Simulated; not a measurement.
# What PBE and PBE0 cost for Mg3Se3

Mg3Se3 has 6 atoms, and is taken here as neutral and with spin multiplicity 1. A run at the PBE0-D4/def2-TZVP level (240 basis functions) took 11 s, on 4 threads of an Arm Neoverse V2, building on an earlier run. Every run below took under a minute.

Neighbour distances: Se–Se 2.42 Å, Mg–Se 2.65 to 2.88 Å, Mg–Mg 3.05 Å. Single points, run with an electronic-structure code. Settings: def2-TZVP (240 functions); no search from other starts; started from an earlier run. Hardware for each run: 4 threads of an Arm Neoverse V2.

| Method | Energy (hartree) | HOMO–LUMO gap (eV) | Dipole (D) | Wall time | Notes |
| --- | --- | --- | --- | --- | --- |
| BLYP-D4 | −7805.16800 | 0.56 | – | 3.8 s |  |
| PBE-D4 | −7803.58910 | 0.57 | 3.25 | 4.0 s | also forces |
| r²SCAN-D4 | −7804.89891 | 0.55 | – | 8.5 s |  |
| BHLYP-D4 | −7804.97068 | 1.87 | – | 8.5 s |  |
| PBE0-D4 | −7803.85468 | 1.22 | – | 11 s |  |

No ratio to PBE-D4 is drawn for r²SCAN-D4, BHLYP-D4 or PBE0-D4, since the runs differ in settings.

The PBE0-D4 run was launched with `dft run in.yaml --threads 4 --pin off --events-out ev --progress --plain --max-ram 4787MiB`.

Each time is the wall time of a single run on a host shared with other jobs, which makes it rough. The program was a development build of December 2026, and later builds may differ in speed. Results belong to these settings; their convergence is not shown here.
